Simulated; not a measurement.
# MnIn15O24: results and run times by method

The system is a supercell of composition MnIn15O24. A run at the r²SCAN level (40 atoms, 3×3×3 k mesh) finished in 11 min, on 4 threads of an Arm Neoverse V1.

Cell: 40 atoms, edges of 7.971 Å, angles of 87°, 12.61 Å³ per atom. Single points with forces, stress, populations and field gradients, run with an electronic-structure code. Settings: a 3×3×3 k mesh; spin-polarised. Each one ran with 4 threads of an Arm Neoverse V1.
- PBE+U (plane waves to 420 eV with PAW; U = 3.9 eV on Mn): 6.2 min; gap 0.25 eV, pressure 6.1 GPa, largest force 0.549 eV/Å, net moment 4.00 μB
- r²SCAN (plane waves to 500 eV with PAW): 11 min; gap 0.04 eV, pressure −0.5 GPa, largest force 0.379 eV/Å, net moment 4.00 μB

No cost ratio is given, since the runs differ in settings.

The r²SCAN run was launched with `dft run input.yaml --threads 4 --pin off --max-ram 10240MiB --backend cpu --events-out ev --progress --plain --runs-dir out`.

Times are wall-clock times, each measured once on a shared host, where other jobs can slow it. The program was a development build of December 2026, and later builds may differ in speed. With spin, its times can include a search for a lower state. Gaps lie between the cell's highest filled and lowest empty level on the k mesh. The results hold for the settings shown, and need not be converged.
